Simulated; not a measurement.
# The cost of calculations on C6H7NS

C6H7NS (SMILES Cc1ncccc1S) has 15 atoms, and is taken here as neutral and with spin multiplicity 1. A run at the CCSD(T)/def2-SVP level (151 basis functions) finished in 1.7 min, on 2 threads of an Arm Neoverse V1.

Neighbour distances include: C–S 1.77 Å, C–N 1.33 Å, C–C 1.39 to 1.50 Å, S–H 1.35 Å. Single points, computed with an electronic-structure code. Each run used 2 threads of an Arm Neoverse V1.

| Method | Basis | Energy (hartree) | Correlation energy (hartree) | Wall time | Notes |
| --- | --- | --- | --- | --- | --- |
| MP2 | def2-TZVPP (357 functions) | −684.70825 | −1.33452 | 30 s | 12 frozen orbitals |
| CCSD(T) | def2-SVP (151 functions) | −684.10808 | −1.18662 | 1.7 min | 12 frozen orbitals |

No cost ratio is given, since the runs differ in settings.

Another geometry was used too. Neighbour distances include: C–S 1.77 Å, C–N 1.32 Å, C–C 1.38 to 1.50 Å, S–H 1.33 Å. Single point, run with an electronic-structure code. Settings: def2-SVP (151 functions); no search from other starts. r²SCAN-D4 took 5.7 s on 2 threads of an Arm Neoverse V1. Result: energy −685.26783 hartree, HOMO–LUMO gap 4.27 eV.

The CCSD(T)/def2-SVP run was launched with `dft run input.yaml --threads 2 --pin off --max-ram 5220MiB --events-out events.jsonl --progress --plain --runs-dir runs`.

Each time is the wall time of a single run on a shared host, where other jobs can slow it. The program was a development build of December 2026, and later builds may differ in speed. Unless noted, its times include a search for a lower state from other starts. Results belong to these settings; their convergence is not shown here.
